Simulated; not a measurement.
# C2H4Cl2Si: results and run times by method

C2H4Cl2Si (SMILES ClC1(Cl)C[SiH2]1) has 9 atoms, and is taken here as neutral and with spin multiplicity 1. A run at the CCSD(T)/def2-TZVPP level (244 basis functions) needed 1.8 min, on 4 threads of an Arm Neoverse V1. Every run below took under five minutes.

Neighbour distances include: C–Cl 1.76 Å, Si–C 1.86 Å, C–C 1.53 Å, Si–H 1.48 Å. Single points, run with an electronic-structure code. Each run used 4 threads of an Arm Neoverse V1.

| Method | Basis | Energy (hartree) | Correlation energy (hartree) | HOMO–LUMO gap (eV) | Dipole (D) | Wall time | Notes |
| --- | --- | --- | --- | --- | --- | --- | --- |
| PBE-D4 | def2-TZVPP (244 functions) | −1287.90900 | – | 4.44 | 2.23 | 2.6 s | also forces |
| r²SCAN-D4 | def2-TZVPP (244 functions) | −1288.39556 | – | 4.88 | 2.42 | 5.5 s | also forces |
| PBE0-D4 | def2-TZVPP (244 functions) | −1288.01723 | – | 6.50 | – | 3.5 s |  |
| ωB97M-V | def2-TZVPP (244 functions) | −1288.42488 | – | 10.41 | 2.48 | 12 s | also forces |
| ωB97X-V | def2-TZVPP (244 functions) | −1288.32433 | – | 10.81 | – | 8.5 s |  |
| B2PLYP | def2-TZVPP (244 functions) | −1288.07120 | – | – | – | 6.0 s | 17 frozen orbitals |
| MP2 | def2-QZVPP (444 functions) | −1286.94041 | −0.90530 | – | – | 19 s | 17 frozen orbitals |
| CCSD(T) | def2-TZVPP (244 functions) | −1286.92789 | −0.93082 | – | – | 1.8 min | 17 frozen orbitals |

At the same numerical settings on the same kind of machine, r²SCAN-D4/def2-TZVPP took about 2.1 times as long as PBE-D4/def2-TZVPP, and ωB97M-V/def2-TZVPP about 4.6 times. No ratio to PBE-D4/def2-TZVPP is drawn for the other higher levels, since the runs differ in settings.

The CCSD(T)/def2-TZVPP run was launched with `dft run in.yaml --threads 4 --pin off --events-out ev --progress --plain --max-ram 10444MiB`.

Times are wall-clock times, each measured once on a shared host, where other jobs can slow it. The program was a development build of December 2026, and later builds may differ in speed. Unless noted, its times include a search for a lower state from other starts. Results belong to these settings; their convergence is not shown here.
